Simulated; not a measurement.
# How long does BHLYP take for SnSiH3O4Cl3?

SnSiH3O4Cl3 has 12 atoms, and is taken here with a charge of −1 and with spin multiplicity 2. A run at the BHLYP-D3(BJ)-ATM/def2-TZVPD level (424 basis functions) finished in 18 s, on one NVIDIA H100 GPU and 5 threads of an AMD EPYC 7R13 (Zen 3). Every run below took under a minute.

Neighbour distances: Sn–Cl 2.29 Å, Sn–O 1.93 Å, Si–O 1.62 to 1.63 Å, O–H 0.96 Å. Single points, computed with an electronic-structure code. Settings: def2-TZVPD (424 functions); unrestricted; core potential. Hardware for each run: one NVIDIA H100 GPU and 5 threads of an AMD EPYC 7R13 (Zen 3).
- PBEsol-D3(BJ)-ATM (also forces): 16 s; energy −2182.90654 hartree
- BHLYP-D3(BJ)-ATM: 18 s; energy −2187.52706 hartree

No cost ratio is given, since the runs differ in settings.

The BHLYP-D3(BJ)-ATM run was launched with `dft run in.yaml --threads 5 --pin off --events-out ev --progress --plain --max-ram 66560MiB --backend cuda --devices 0, --max-vram 37GiB`.

Times are wall-clock times, each measured once on a shared host, where other jobs can slow it. Other jobs may have used the GPU too. The program was a development build of December 2026, and later builds may differ in speed. Unless noted, its times include a search for a lower state from other starts. The results hold for the settings shown, and need not be converged.
